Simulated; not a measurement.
# Na2Br2 at 3 levels of theory: results, times and hardware

Na2Br2 has 4 atoms, and is taken here as neutral and with spin multiplicity 3, which need not be its ground state. A run at the PBE0-D4/def2-TZVP level (160 basis functions) needed 11 s, on 4 threads of an Arm Neoverse V1. Every run below took under a minute.

Neighbour distances: Na–Br 2.70 Å, Na–Na 3.29 Å. Single points, computed with an electronic-structure code. Settings: def2-TZVP (160 functions); unrestricted; no search from other starts. Each one ran with 4 threads of an Arm Neoverse V1.
- PBE-D4 (started from an earlier run): 4.1 s; energy −5471.94244 hartree
- r²SCAN-D4 (started from an earlier run): 21 s; energy −5472.85032 hartree
- PBE0-D4: 11 s; energy −5472.13567 hartree

No ratio to PBE-D4 is drawn for r²SCAN-D4 or PBE0-D4, because of different settings or a start from an earlier run.

The PBE0-D4 run was launched with `dft run in.yaml --threads 4 --pin off --events-out ev --progress --plain --max-ram 3916MiB`.

Times are wall-clock times, each measured once on a shared host, where other jobs can slow it. The program was a development build of December 2026, and later builds may differ in speed. The results hold for the settings shown, and need not be converged.
